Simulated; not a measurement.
C4H6F2SSe at 3 levels of theory: results, times and hardware

C4H6F2SSe (SMILES CC(=S)C([SeH])C(F)F) has 14 atoms, and is taken here as neutral and with spin multiplicity 1. A run at the CCSD(T)/def2-SVP level (164 basis functions) needed 33 s, on 4 threads of an AMD EPYC 9R45 (Zen 5).

Neighbour distances include: C–Se 1.99 Å, C–S 1.64 Å, C–F 1.36 Å, C–C 1.50 to 1.53 Å. Single points, computed with an electronic-structure code. Each one ran with 4 threads of an AMD EPYC 9R45 (Zen 5).

Method   Basis                       Energy (hartree)  Correlation energy (hartree)  Wall time  Notes
MP2      def2-TZVPP (360 functions)  −3152.95735       −1.60954                      8.7 s      20 frozen orbitals
CCSD(T)  def2-SVP (164 functions)    −3151.86904       −1.37689                      33 s       20 frozen orbitals

No cost ratio is given, since the runs differ in settings.

Another geometry was used too. Neighbour distances include: C–Se 2.02 Å, C–S 1.63 Å, C–F 1.35 to 1.36 Å, C–C 1.48 to 1.52 Å. Single point, computed with an electronic-structure code. Settings: def2-SVP (164 functions); no search from other starts. r²SCAN-D4 took 1.2 s on 4 threads of an AMD EPYC 9R45 (Zen 5). Result: energy −3154.55392 hartree.

The CCSD(T)/def2-SVP run was launched with:
    dft run input.yaml --threads 4 --pin off --max-ram 7830MiB --events-out events.jsonl --progress --plain --runs-dir runs

Each time is the wall time of a single run on a shared host, where other jobs can slow it. The times of the program are those of a development build of December 2026. Unless noted, its times include a search for a lower state from other starts. Results belong to these settings; their convergence is not shown here.
